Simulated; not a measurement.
# What HF and r²SCAN cost for MgB3H3O

MgB3H3O has 8 atoms, and is taken here as neutral and with spin multiplicity 1. A run at the r²SCAN-D4/def2-SVP level (89 basis functions) finished in 2.8 s, on 1 thread of an Arm Neoverse V1.

Neighbour distances include: Mg–O 2.31 Å, Mg–B 2.05 to 2.66 Å, B–O 1.35 to 1.47 Å, B–B 1.56 to 1.60 Å. Single points, run with an electronic-structure code. Each run used 1 thread of an Arm Neoverse V1.

| Method | Basis | Energy (hartree) | Wall time | Notes |
| --- | --- | --- | --- | --- |
| r²SCAN-D4 | def2-SVP (89 functions) | −351.27200 | 2.8 s | no search from other starts |
| HF | STO-3G (32 functions) | −345.71610 | 0.20 s |  |

No cost ratio is given, since the runs differ in settings.

The r²SCAN-D4/def2-SVP run was launched with `dft run input.yaml --threads 1 --pin off --max-ram 2610MiB --events-out events.jsonl --progress --plain --runs-dir runs`.

Times are wall-clock times, each measured once on a host shared with other jobs, which makes it rough. The program was a development build of December 2026, and later builds may differ in speed. Unless noted, its times include a search for a lower state from other starts. Results belong to these settings; their convergence is not shown here.
